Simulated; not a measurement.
# How long does CCSD(T) take for C3H6GeOSi?

C3H6GeOSi (SMILES C#[C][GeH]([SiH3])[CH]=O) has 12 atoms, and is taken here as neutral and with spin multiplicity 1. A run at the CCSD(T)/def2-SVP level (136 basis functions) finished in 29 s, on 2 threads of an Intel Xeon Platinum 8259CL (Cascade Lake). Every run below took under a minute.

Neighbour distances include: Ge–Si 2.39 Å, Ge–C 1.91 to 2.02 Å, C–O 1.20 Å, C–C 1.22 Å. Single points, run with an electronic-structure code. Each one ran with 2 threads of an Intel Xeon Platinum 8259CL (Cascade Lake).

| Method | Basis | Energy (hartree) | Correlation energy (hartree) | Wall time | Notes |
| --- | --- | --- | --- | --- | --- |
| MP2 | def2-TZVPP (298 functions) | −2557.32587 | −1.06391 | 15 s | 18 frozen orbitals |
| CCSD(T) | def2-SVP (136 functions) | −2556.63291 | −0.96374 | 29 s | 18 frozen orbitals |

No cost ratio is given, since the runs differ in settings.

Another geometry was used too. Neighbour distances include: Ge–Si 2.36 Å, Ge–C 1.90 to 2.00 Å, C–O 1.20 Å, C–C 1.20 Å. Single point, run with an electronic-structure code. Settings: def2-SVP (136 functions); no search from other starts. r²SCAN-D4 took 3.0 s on 2 threads of an Intel Xeon Platinum 8259CL (Cascade Lake). Result: energy −2558.90746 hartree, HOMO–LUMO gap 3.37 eV.

The CCSD(T)/def2-SVP run was launched with `dft run input.yaml --threads 2 --pin off --max-ram 5220MiB --events-out events.jsonl --progress --plain --runs-dir runs`.

Times are wall-clock times, each measured once on a shared host, where other jobs can slow it. The times of the program are those of a development build of December 2026. Unless noted, its times include a search for a lower state from other starts. Results belong to these settings; their convergence is not shown here.
